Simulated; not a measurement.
# SiPTe: results and run times by method

SiPTe (SMILES [Si]1=P[Te]1) has 3 atoms, and is taken here as neutral and with spin multiplicity 2. A run at the CCSD(T)/def2-SVP level (62 basis functions) took 12 s, on 1 thread of an AMD EPYC (Zen 3). Every run below took under a minute.

Neighbour distances: P–Te 2.49 Å, Si–Te 2.58 Å, Si–P 2.20 Å. Single points, run with an electronic-structure code. Settings: unrestricted; core potential. Hardware for each run: 1 thread of an AMD EPYC (Zen 3).

| Method | Basis | Energy (hartree) | Correlation energy (hartree) | Dipole (D) | Wall time | Notes |
| --- | --- | --- | --- | --- | --- | --- |
| PBE0 | def2-TZVPD (145 functions) | −898.65345 | – | 0.67 | 31 s | also forces |
| MP2 | def2-TZVPP (134 functions) | −897.37557 | −0.68488 | – | 44 s | 14 frozen orbitals |
| CCSD(T) | def2-SVP (62 functions) | −896.79804 | −0.33881 | – | 12 s | 14 frozen orbitals |

No ratio to PBE0/def2-TZVPD is drawn for MP2/def2-TZVPP or CCSD(T)/def2-SVP, since the runs differ in settings.

Another geometry was used too. Neighbour distances: P–Te 2.44 Å, Si–Te 2.61 Å, Si–P 2.18 Å. Single point, run with an electronic-structure code. Settings: def2-SVP (62 functions); unrestricted; no search from other starts; core potential. r²SCAN-D4 took 7.2 s on 1 thread of an AMD EPYC (Zen 3). Result: energy −898.71621 hartree.

The CCSD(T)/def2-SVP run was launched with `dft run input.yaml --threads 1 --pin off --max-ram 2610MiB --events-out events.jsonl --progress --plain --runs-dir runs`.

Each time is the wall time of a single run on a shared host, where other jobs can slow it. The program was a development build of December 2026, and later builds may differ in speed. Unless noted, its times include a search for a lower state from other starts. The results hold for the settings shown, and need not be converged.
